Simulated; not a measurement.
# Timings for W30GeS64: r²SCAN and HSE06

The system is a supercell of composition W30GeS64 with a charge of −4 per cell. A run at the HSE06 level (95 atoms, 1×1×1 shifted k mesh) took 35 s, on one NVIDIA H100 GPU and 4 threads of an AMD EPYC 7R13 (Zen 3). Every run below took under a minute.

Cell: 95 atoms, edges of 12.508, 12.508 and 12.165 Å, angles of 90°, 90° and 120°, 17.35 Å³ per atom. Single points with forces, computed with an electronic-structure code. Settings: a 1×1×1 shifted k mesh; no spin polarisation. Hardware for each run: one NVIDIA H100 GPU and 4 threads of an AMD EPYC 7R13 (Zen 3).

| Method | Basis | Gap (eV) | Largest force (eV/Å) | Wall time |
| --- | --- | --- | --- | --- |
| r²SCAN | PAW (an earlier set), 500 eV | 0.34 | 0.371 | 3.2 s |
| HSE06 | PAW (an earlier set), 420 eV | 0.67 | 0.640 | 35 s |

No cost ratio is given, since the runs differ in settings.

Each time is the wall time of a single run on a shared host, where other jobs can slow it. Other jobs may have used the GPU too. The times of the program are those of a development build of December 2026. Gaps lie between the cell's highest filled and lowest empty level on the k mesh. The results hold for the settings shown, and need not be converged.
